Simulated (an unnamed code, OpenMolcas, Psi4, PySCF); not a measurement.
# C2H4S: results and run times by method

C2H4S has 7 atoms, and is taken here with a charge of +1 and with spin multiplicity 2. A run at the CCSD(T)/aug-cc-pVDZ level (109 basis functions) finished in PySCF, on 1 thread of an Arm Neoverse V2.

Neighbour distances: C–S 1.80 Å, C–C 1.48 Å, C–H 1.08 Å. Single points, computed with Psi4 1.11. Settings: aug-cc-pVDZ (109 functions); unrestricted.

| Method | Energy (hartree) | Correlation energy (hartree) | Wall time | Hardware | Notes |
| --- | --- | --- | --- | --- | --- |
| revPBE | −476.37749 | – | 46 s | 1 thread, Intel Xeon Platinum 8375C (Ice Lake) |  |
| TPSS | −476.51002 | – | 2.7 min | 1 thread, Intel Xeon Platinum 8375C (Ice Lake) | also forces |
| r²SCAN | −476.39015 | – | 2.4 min | 1 thread, Intel Xeon Platinum 8375C (Ice Lake) | also forces |
| HF | −475.28740 | – | 14 s | 1 thread, Intel Xeon 6975P-C (Granite Rapids) | also forces |
| B3LYP | −476.48077 | – | 38 s | 1 thread, Intel Xeon 6975P-C (Granite Rapids) | also forces |
| HSE06 | −476.25607 | – | 91 s | 1 thread, Intel Xeon Platinum 8488C (Sapphire Rapids) | also forces |
| PBE0 | −476.23276 | – | 69 s | 1 thread, Intel Xeon Platinum 8375C (Ice Lake) | also forces |
| DSD-PBEP86 | −475.97142 | – | 50 s | 1 thread, Intel Xeon Platinum 8375C (Ice Lake) | 7 frozen orbitals; density fitting for correlation |
| MP2 | −475.67752 | −0.39012 | 16 s | 1 thread, Intel Xeon 6975P-C (Granite Rapids) | 7 frozen orbitals |
| MP3 | −475.71208 | −0.42468 | 39 s | 1 thread, Intel Xeon Platinum 8375C (Ice Lake) | 7 frozen orbitals |
| CCSD | −475.71757 | −0.43017 | 1.7 min | 1 thread, Intel Xeon Platinum 8375C (Ice Lake) | 7 frozen orbitals |

With matching settings and hardware, PBE0 took about 0.43 times as long as TPSS. A ratio under one can come from fewer iterations or a quieter host. No ratio to TPSS is drawn for the other higher levels, since the runs differ in hardware or settings. MP2 gives 91 % of the correlation energy of CCSD.

The geometry is the same as above. Single points, run with PySCF 2.14.0. Settings: aug-cc-pVDZ (109 functions); unrestricted. Hardware for each run: 1 thread of an Arm Neoverse V2.

| Method | Energy (hartree) | Correlation energy (hartree) | Notes |
| --- | --- | --- | --- |
| PBE | −476.18744 | – |  |
| r²SCAN | −476.39011 | – |  |
| B3LYP | −476.48077 | – |  |
| B2PLYP | −476.23752 | – | 7 frozen orbitals |
| CCSD(T) | −475.73364 | −0.44624 | 7 frozen orbitals |

The geometry is the same as above. Single points, computed with OpenMolcas 26.06. Settings: aug-cc-pVDZ (109 functions); unrestricted. Each run used 1 thread of an Arm Neoverse V1.

| Method | Energy (hartree) |
| --- | --- |
| PBE | −476.18744 |
| r²SCAN | −476.39010 |
| HF | −475.28740 |
| PBE0 | −476.23275 |

The geometry is the same as above. Single points, computed with the unnamed code. Settings: aug-cc-pVDZ (109 functions); unrestricted. Each run used 1 thread of an Arm Neoverse V2.

| Method | Energy (hartree) | Correlation energy (hartree) | Notes |
| --- | --- | --- | --- |
| PBE | −476.18744 | – |  |
| r²SCAN | −476.39011 | – |  |
| HF | −475.28740 | – |  |
| PBE0 | −476.23276 | – |  |
| B2PLYP | −476.23752 | – | 7 frozen orbitals |
| MP2 | −475.67752 | −0.39012 | 7 frozen orbitals |
| CCSD(T) | −475.73364 | −0.44624 | 7 frozen orbitals |

No ratio to PBE is drawn for the higher levels, because of different settings or searches for a lower state. MP2 gives 87 % of the correlation energy of CCSD(T).

The CCSD(T) (PySCF) run was launched with `OMP_NUM_THREADS=1 python calc.py`.

Times are wall-clock times, each measured once on a host shared with other jobs, which makes it rough. Results belong to these settings; their convergence is not shown here.
